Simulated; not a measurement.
# HfZr2Se4 at 2 levels of theory: results, times and hardware

The system is a crystal of composition HfZr2Se4. A run at the r²SCAN level (7 atoms, 6×6×8 k mesh) finished in 2.6 min, on 1 thread of an Intel Xeon at 2.5 GHz (Skylake/Cascade Lake). Every run below took under ten minutes.

Cell: 7 atoms, space group Cmmm, edges of 6.601, 6.601 and 3.784 Å, angles of 90°, 90° and 107.7°, 22.44 Å³ per atom. Single points with forces and stress, run with an electronic-structure code. Settings: a 6×6×8 k mesh; no spin polarisation. Each run used 1 thread of an Intel Xeon at 2.5 GHz (Skylake/Cascade Lake).

| Method | Basis | Gap (eV) | Pressure (GPa) | Largest force (eV/Å) | Wall time | Notes |
| --- | --- | --- | --- | --- | --- | --- |
| PBE | PAW, 420 eV | none | 0.0 | 0.002 | 6.2 min | also bands on a path, DOS, Bader charges and populations |
| r²SCAN | PAW, 500 eV | none | −0.9 | 0.202 | 2.6 min |  |

No ratio is drawn from the two times, since the runs differ in settings.

The r²SCAN run was launched with `dft run input.yaml --threads 1 --pin off --max-ram 2560MiB --backend cpu --events-out ev --progress --plain --runs-dir out`.

Times are wall-clock times, each measured once on a shared host, where other jobs can slow it. The program was a development build of December 2026, and later builds may differ in speed. The results hold for the settings shown, and need not be converged.
